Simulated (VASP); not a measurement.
# How long does HSE06 take for B2C6?

The system is a slab of composition B2C6. A run at the HSE06 level (8 atoms, 3×3×1 k mesh) took 3.0 min in VASP, on one NVIDIA H100 GPU and 1 MPI rank on an AMD EPYC 7R13 (Zen 3).

Cell: 8 atoms, edges of 5.171, 5.171 and 23.200 Å, angles of 90°, 90° and 120°. Single points with forces and stress, computed with VASP 6.6.1. Settings: plane waves to 520 eV with PAW (B, C); a 3×3×1 k mesh; no spin polarisation. Each one ran with one NVIDIA H100 GPU and 1 MPI rank on an AMD EPYC 7R13 (Zen 3).
- PBE: 30 s; gap 0.80 eV, largest force 0.088 eV/Å
- HSE06 (PRECFOCK = Fast): 3.0 min; gap 2.03 eV, largest force 0.431 eV/Å

No ratio is drawn from the two times, since the runs differ in settings. The gap is 1.23 eV wider with HSE06 than with PBE. The time of HSE06 includes a first step with PBE, which took 26 s.

Each step of the HSE06 run was launched with `mpirun -np 1 vasp_std > vasp.out`.

Times are wall-clock times, each measured once on a shared host, where other jobs can slow it. Other jobs may have used the GPU too. Gaps lie between the cell's highest filled and lowest empty level on the k mesh. The results hold for the settings shown, and need not be converged.
